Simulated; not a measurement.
# CH4F2OSSi: results and run times by method

CH4F2OSSi (SMILES CO[Si](F)(F)S) has 10 atoms, and is taken here as neutral and with spin multiplicity 1. A run at the CCSD(T)/def2-TZVPP level (264 basis functions) finished in 7.6 min, on 4 threads of an Arm Neoverse N1. Every run below took under ten minutes.

Neighbour distances include: Si–S 2.10 Å, Si–F 1.58 to 1.59 Å, Si–O 1.61 Å, C–O 1.42 Å. Single points, computed with an electronic-structure code. Each one ran with 4 threads of an Arm Neoverse N1.

| Method | Basis | Energy (hartree) | Correlation energy (hartree) | HOMO–LUMO gap (eV) | Dipole (D) | Wall time | Notes |
| --- | --- | --- | --- | --- | --- | --- | --- |
| LDA | def2-TZVPP (264 functions) | −998.78247 | – | 6.04 | – | 2.1 s |  |
| revPBE-D4 | def2-TZVPP (264 functions) | −1003.25946 | – | 6.08 | – | 3.7 s |  |
| B97M-V | def2-TZVPP (264 functions) | −1003.21909 | – | 6.67 | – | 17 s |  |
| r²SCAN-D4 | def2-TZVPP (264 functions) | −1003.29713 | – | 6.73 | 2.24 | 9.0 s | also forces |
| BHLYP-D4 | def2-TZVPP (264 functions) | −1003.36876 | – | 10.31 | – | 6.5 s |  |
| HSE06-D4 | def2-TZVPP (264 functions) | −1002.88531 | – | 7.54 | – | 6.5 s |  |
| PBE0-D4 | def2-TZVPP (264 functions) | −1002.91326 | – | 8.32 | – | 6.0 s |  |
| PBE-QIDH | def2-TZVPP (264 functions) | −1002.70466 | – | – | – | 11 s | 14 frozen orbitals |
| MP2 | def2-QZVPP (488 functions) | −1002.12718 | −1.29770 | – | – | 39 s | 14 frozen orbitals |
| RPA@PBE | def2-TZVPP (264 functions) | −1002.58377 | −1.86782 | – | – | 10 s | 14 frozen orbitals |
| CCSD(T) | def2-TZVPP (264 functions) | −1002.06284 | −1.26969 | – | – | 7.6 min | 14 frozen orbitals |

With matching settings and hardware, PBE-QIDH/def2-TZVPP took about 4.9 times as long as LDA/def2-TZVPP, RPA@PBE/def2-TZVPP about 4.7 times and CCSD(T)/def2-TZVPP about 210 times. No ratio to LDA/def2-TZVPP is drawn for r²SCAN-D4/def2-TZVPP or MP2/def2-QZVPP, since the runs differ in settings.

The CCSD(T)/def2-TZVPP run was launched with `dft run in.yaml --threads 4 --pin off --events-out ev --progress --plain --max-ram 10444MiB`.

Times are wall-clock times, each measured once on a host shared with other jobs, which makes it rough. The program was a development build of December 2026, and later builds may differ in speed. Unless noted, its times include a search for a lower state from other starts. The results hold for the settings shown, and need not be converged.
